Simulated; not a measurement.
CH2NSi at 15 levels of theory: results, times and hardware

CH2NSi has 5 atoms, and is taken here with a charge of +1 and with spin multiplicity 1. A run at the full CI/STO-3G level (21 basis functions) finished in 1.8 min, on 1 thread of an Arm Neoverse V1.

Neighbour distances: Si–C 1.83 Å, C–N 1.15 Å, Si–H 1.48 Å. Single points, run with an electronic-structure code. Settings: STO-3G (21 functions). Each one ran with 1 thread of an Arm Neoverse V1.

Method    Energy (hartree)  Correlation energy (hartree)  Wall time  Notes
PBE       −378.37168        –                             1.1 s
revPBE    −378.57217        –                             1.1 s
r²SCAN    −378.57820        –                             2.5 s
HF        −377.59718        –                             0.12 s
B3LYP     −378.64021        –                             1.2 s
PBE0      −378.42211        –                             1.1 s
ωB97M-V   −378.67110        –                             21 s
B2PLYP    −378.38703        –                             1.5 s      7 frozen orbitals
MP2       −377.78657        −0.18938                      0.14 s     7 frozen orbitals
RPA@PBE   −377.89201        −0.31421                      1.7 s      7 frozen orbitals
CCSD(T)   −377.81050        −0.21331                      0.18 s     7 frozen orbitals
CCSDT     −377.81114        −0.21395                      0.54 s     7 frozen orbitals
CCSDT(Q)  −377.81324        −0.21605                      0.60 s     7 frozen orbitals
CCSDTQ    −377.81323        −0.21604                      9.3 s      7 frozen orbitals
full CI   −377.81332        –                             1.8 min    7 frozen orbitals

With matching settings and hardware, B2PLYP took about 1.3 times as long as PBE, RPA@PBE about 1.5 times and full CI about 96 times. No ratio to PBE is drawn for some of the others, because of different settings or a very short run. CCSDTQ lies 2.73 millihartree below CCSD(T).

The full CI run was launched with:
    dft run job.yaml --threads 1 --pin off --max-ram 2610MiB --events-out events.jsonl --progress --plain --runs-dir runs

Times are wall-clock times, each measured once on a shared host, where other jobs can slow it. The times of the program are those of a development build of December 2026. Unless noted, its times include a search for a lower state from other starts. Results belong to these settings; their convergence is not shown here.
